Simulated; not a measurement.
# The cost of calculations on C24H8ClMnN8

C24H8ClMnN8 has 42 atoms, and is taken here with a charge of +1 and with spin multiplicity 6, which need not be its ground state. A run at the HSE06-D4/def2-SVP level (537 basis functions) finished in 12 s, on one NVIDIA H100 GPU and 2 threads of an AMD EPYC 7R13 (Zen 3), building on an earlier run.

Neighbour distances include: Mn–Cl 2.27 Å, Mn–N 2.04 Å, C–N 1.17 to 1.37 Å, C–C 1.36 to 1.44 Å. Single points, computed with an electronic-structure code. Settings: def2-SVP (537 functions); unrestricted; no search from other starts; density fitting. Each one ran with one NVIDIA H100 GPU and 2 threads of an AMD EPYC 7R13 (Zen 3).
- BLYP-D4 (started from an earlier run): 28 s; energy −2966.91949 hartree
- PBE-D4 (started from an earlier run): 54 s; energy −2965.19974 hartree
- B97M-V (started from an earlier run): 26 s; energy −2966.72116 hartree
- r²SCAN-D4 (started from an earlier run): 37 s; energy −2966.35783 hartree
- HSE06-D4 (started from an earlier run): 12 s; energy −2965.16443 hartree
- PBE0-D4: 21 s; energy −2965.24899 hartree

No ratio to PBE-D4 is drawn for the higher levels, because of different settings or a start from an earlier run.

The HSE06-D4 run was launched with `dft run in.yaml --threads 2 --pin off --events-out ev --progress --plain --max-ram 22528MiB --backend cuda --devices 0, --max-vram 18GiB`.

Times are wall-clock times, each measured once on a shared host, where other jobs can slow it. Other jobs may have used the GPU too. The times of the program are those of a development build of December 2026. Results belong to these settings; their convergence is not shown here.
